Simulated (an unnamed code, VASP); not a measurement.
# What r²SCAN cost for Ni12Si12

The system is a slab of composition Ni12Si12. A relaxation of the atoms at the r²SCAN+rVV10 level (24 atoms, 7×7×1 k mesh) needed 10 min in the unnamed code, on 4 threads of an Arm Neoverse V2.

Starting cell: 24 atoms, edges of 5.125, 5.564 and 22.301 Å, angles of 90°. Relaxation of the atoms, run with the unnamed code. Settings: plane waves to 500 eV with PAW (an earlier set); a 7×7×1 k mesh; no spin polarisation. r²SCAN+rVV10 took 10 min on 4 threads of an Arm Neoverse V2. Result: no gap.

Another structure of this composition: 24 atoms, edges of 5.180, 5.623 and 22.390 Å, angles of 90°. Single point with forces and stress, run with VASP 6.6.1. Settings: plane waves to 520 eV with PAW (Ni, Si); an 8×8×1 k mesh; no spin polarisation; PBE, with 1 MPI rank on an Intel Xeon. Result: no gap, largest force 0.030 eV/Å.

The r²SCAN+rVV10 run was launched with `dft run input.yaml --threads 4 --pin off --max-ram 11264MiB --backend cpu --events-out ev --progress --plain --runs-dir out`.

Times are wall-clock times, each measured once on a shared host, where other jobs can slow it. The unnamed code was a development build of December 2026, and later builds may differ in speed. Results belong to these settings; their convergence is not shown here.
